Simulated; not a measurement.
# The cost of calculations on Si21H28

Si21H28 has 49 atoms, and is taken here with a charge of +1 and with spin multiplicity 2. A run at the PBE0-D4/def2-SVP level (518 basis functions) needed 25 s, on one NVIDIA H100 GPU and 2 threads of an AMD EPYC 7R13 (Zen 3). Every run below took under a minute.

Neighbour distances: Si–Si 2.35 to 2.37 Å, Si–H 1.51 Å. Single points, computed with an electronic-structure code. Settings: def2-SVP (518 functions); unrestricted; no search from other starts; density fitting. Each run used one NVIDIA H100 GPU and 2 threads of an AMD EPYC 7R13 (Zen 3).

| Method | Energy (hartree) | Wall time | Notes |
| --- | --- | --- | --- |
| PBE-D4 | −6091.22684 | 32 s | started from an earlier run |
| PBE0-D4 | −6091.83403 | 25 s |  |
| r²SCANh-D4 | −6093.74828 | 26 s | started from an earlier run |

No ratio to PBE-D4 is drawn for PBE0-D4 or r²SCANh-D4, because of different settings or a start from an earlier run.

The PBE0-D4 run was launched with `dft run in.yaml --threads 2 --pin off --events-out ev --progress --plain --max-ram 20480MiB --backend cuda --devices 0, --max-vram 18GiB`.

Times are wall-clock times, each measured once on a shared host, where other jobs can slow it. Other jobs may have used the GPU too. The program was a development build of December 2026, and later builds may differ in speed. Results belong to these settings; their convergence is not shown here.
